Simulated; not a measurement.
# How long does PBE0 take for AlGe25H34?

AlGe25H34 has 60 atoms, and is taken here as neutral and with spin multiplicity 2. A run at the PBE0-D4/def2-SVP level (988 basis functions) finished in 45 s, on one NVIDIA H100 GPU and 11 threads of an AMD EPYC 7R13 (Zen 3).

Neighbour distances: Ge–Ge 2.43 to 2.46 Å, Al–Ge 2.50 to 2.52 Å, Ge–H 1.54 to 1.56 Å, Al–H 1.61 Å. Single points, run with an electronic-structure code. Settings: def2-SVP (988 functions); unrestricted; no search from other starts; density fitting. Each one ran with one NVIDIA H100 GPU and 11 threads of an AMD EPYC 7R13 (Zen 3).
- PBE-D4 (started from an earlier run): 15 s; energy −52174.03128 hartree
- B97M-V (started from an earlier run): 24 s; energy −52172.23358 hartree
- PBE0-D4: 45 s; energy −52175.45643 hartree

No ratio to PBE-D4 is drawn for B97M-V or PBE0-D4, because of different settings or a start from an earlier run.

The PBE0-D4 run was launched with `dft run in.yaml --threads 11 --pin off --events-out ev --progress --plain --max-ram 110592MiB --backend cuda --devices 0, --max-vram 75GiB`.

Each time is the wall time of a single run on a host shared with other jobs, which makes it rough. The times of the program are those of a development build of December 2026. Results belong to these settings; their convergence is not shown here.
